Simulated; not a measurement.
# The cost of calculations on ZnN3H9Cl3

ZnN3H9Cl3 has 16 atoms, and is taken here with a charge of −1 and with spin multiplicity 1. A run at the RPA@PBE/def2-SVPD level (247 basis functions) needed 11 s, on 4 threads of an Arm Neoverse V2, building on an earlier run. Every run below took under a minute.

Neighbour distances: Zn–Cl 2.50 Å, Zn–N 2.26 Å, N–H 1.02 to 1.03 Å. Single points, computed with an electronic-structure code. Settings: no search from other starts; started from an earlier run. Each one ran with 4 threads of an Arm Neoverse V2.

| Method | Basis | Energy (hartree) | Correlation energy (hartree) | HOMO–LUMO gap (eV) | Wall time | Notes |
| --- | --- | --- | --- | --- | --- | --- |
| PBE-D4 | def2-TZVPD (381 functions) | −3329.03679 | – | 3.68 | 8.5 s | also forces |
| r²SCAN-D4 | def2-TZVPD (381 functions) | −3329.87668 | – | 4.55 | 14 s |  |
| PBE0-D4 | def2-TZVPD (381 functions) | −3329.18157 | – | 5.50 | 15 s |  |
| r²SCANh-D4 | def2-TZVPD (381 functions) | −3329.84895 | – | 5.17 | 21 s |  |
| B2PLYP | def2-TZVPD (381 functions) | −3329.22989 | – | – | 25 s | 27 frozen orbitals |
| MP2 | def2-SVPD (247 functions) | −3325.79320 | −1.38652 | – | 6.5 s | 27 frozen orbitals |
| RPA@PBE | def2-SVPD (247 functions) | −3326.43653 | −2.11414 | – | 11 s | 27 frozen orbitals |

No ratio to PBE-D4/def2-TZVPD is drawn for the higher levels, since the runs differ in settings.

The RPA@PBE/def2-SVPD run was launched with `dft run in.yaml --threads 4 --pin off --events-out ev --progress --plain --max-ram 4787MiB`.

Times are wall-clock times, each measured once on a shared host, where other jobs can slow it. The program was a development build of December 2026, and later builds may differ in speed. Results belong to these settings; their convergence is not shown here.
